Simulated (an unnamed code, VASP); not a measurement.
# Timings for BaAgGe: PBE0

The system is a crystal of composition BaAgGe. A run at the PBE0 level (6 atoms, 3×3×1 k mesh) took 29 s in the unnamed code, on 2 threads of an Intel Xeon 6975P-C (Granite Rapids).

Cell: 6 atoms, space group P6_3/mmc, edges of 4.577, 4.577 and 8.987 Å, angles of 90°, 90° and 60°, 27.18 Å³ per atom. Single point with forces, stress, DOS, Bader charges, populations and fields on a grid, run with the unnamed code. Settings: plane waves to 420 eV with PAW; a 3×3×1 k mesh; no spin polarisation. PBE0 took 29 s on 2 threads of an Intel Xeon 6975P-C (Granite Rapids). Result: no gap, pressure 2.1 GPa.

Another cell: 6 atoms, space group P6_3/mmc, edges of 4.561, 4.561 and 9.831 Å, angles of 90°, 90° and 60°, 29.52 Å³ per atom. Single point with forces, stress and fields on a grid, computed with VASP 6.6.1. Settings: plane waves to 500 eV with PAW (Ag, Ba_sv, Ge_d); a 7×7×3 k mesh; no spin polarisation. PBE result: no gap, pressure 0.2 GPa.

A busy host probably lengthened the run of PBE.

The PBE0 run was launched with `dft run input.yaml --threads 2 --pin off --max-ram 5120MiB --backend cpu --events-out ev --progress --plain --runs-dir out`.

Times are wall-clock times, each measured once on a shared host, where other jobs can slow it. The unnamed code was a development build of December 2026, and later builds may differ in speed. The 3×3×1 mesh is coarse, and a denser one would cost more. Results belong to these settings; their convergence is not shown here.
